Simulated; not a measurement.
# The cost of calculations on Hf3ZrS8

The system is a crystal of composition Hf3ZrS8. A run at the HSE06 level (12 atoms, 4×4×4 k mesh) finished in 4.9 min, on 4 threads of an Intel Xeon 6975P-C (Granite Rapids).

Starting cell: 12 atoms, space group C2/m, edges of 6.318, 7.080 and 7.080 Å, angles of 118°, 90° and 90°, 23.31 Å³ per atom. Relaxations of cell and atoms, computed with an electronic-structure code. Settings: a 6×6×6 k mesh; no spin polarisation. Hardware for each run: 4 threads of an Intel Xeon at 2.5 GHz (Skylake/Cascade Lake).
- PBE (plane waves to 420 eV with PAW): 14 min; relaxed volume 26.42 Å³/atom, gap 1.19 eV
- PBEsol-D3(BJ) (plane waves to 420 eV with PAW): 11 min; relaxed volume 20.31 Å³/atom, gap 0.39 eV
- r²SCAN+rVV10 (plane waves to 500 eV with PAW): 17 min; relaxed volume 22.48 Å³/atom, gap 1.26 eV

No ratio to PBE is drawn for r²SCAN+rVV10, since the runs differ in settings.

Another cell: 12 atoms, space group C2/m, edges of 6.258, 6.796 and 6.796 Å, angles of 115.8°, 90° and 90°, 21.69 Å³ per atom. Single points with forces, stress and bands on a path, run with an electronic-structure code. Settings: plane waves to 420 eV with PAW; no spin polarisation.
- PBE-D3(BJ) (6×6×6 mesh): 82 s on 4 threads of an Intel Xeon at 2.5 GHz (Skylake/Cascade Lake); gap 0.78 eV, pressure 0.0 GPa, largest force 0.001 eV/Å
- HSE06 (4×4×4 mesh): 4.9 min on 4 threads of an Intel Xeon 6975P-C (Granite Rapids); gap 1.57 eV, pressure 1.8 GPa, largest force 0.230 eV/Å

No cost ratio is given, since the runs differ in hardware and settings.

The HSE06 run was launched with `dft run input.yaml --threads 4 --pin off --max-ram 10240MiB --backend cpu --events-out ev --progress --plain --runs-dir out`.

Each time is the wall time of a single run on a shared host, where other jobs can slow it. The times of the program are those of a development build of December 2026. Gaps are read on the k mesh, which can miss the band edges. The results hold for the settings shown, and need not be converged.
